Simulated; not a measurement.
What HF and r²SCAN cost for BSi3NH9Cl

BSi3NH9Cl (SMILES BN([SiH3])[SiH]([SiH3])Cl) has 15 atoms, and is taken here as neutral and with spin multiplicity 1. A run at the r²SCAN-D4/def2-SVP level (145 basis functions) needed 4.8 s, on 2 threads of an Arm Neoverse V2. Every run below took under ten seconds.

Neighbour distances include: Si–Cl 2.03 Å, Si–Si 2.31 Å, Si–N 1.76 to 1.77 Å, B–N 1.40 Å. Single points, run with an electronic-structure code. Hardware for each run: 2 threads of an Arm Neoverse V2.

Method     Basis                     Energy (hartree)  HOMO–LUMO gap (eV)  Wall time  Notes
r²SCAN-D4  def2-SVP (145 functions)  −1413.15347       5.86                4.8 s      no search from other starts
HF         STO-3G (55 functions)     −1394.91031       –                   0.36 s

No cost ratio is given, since the runs differ in settings.

The r²SCAN-D4/def2-SVP run was launched with:
    dft run input.yaml --threads 2 --pin off --max-ram 6090MiB --events-out events.jsonl --progress --plain --runs-dir runs

Times are wall-clock times, each measured once on a host shared with other jobs, which makes it rough. The program was a development build of December 2026, and later builds may differ in speed. Unless noted, its times include a search for a lower state from other starts. The results hold for the settings shown, and need not be converged.
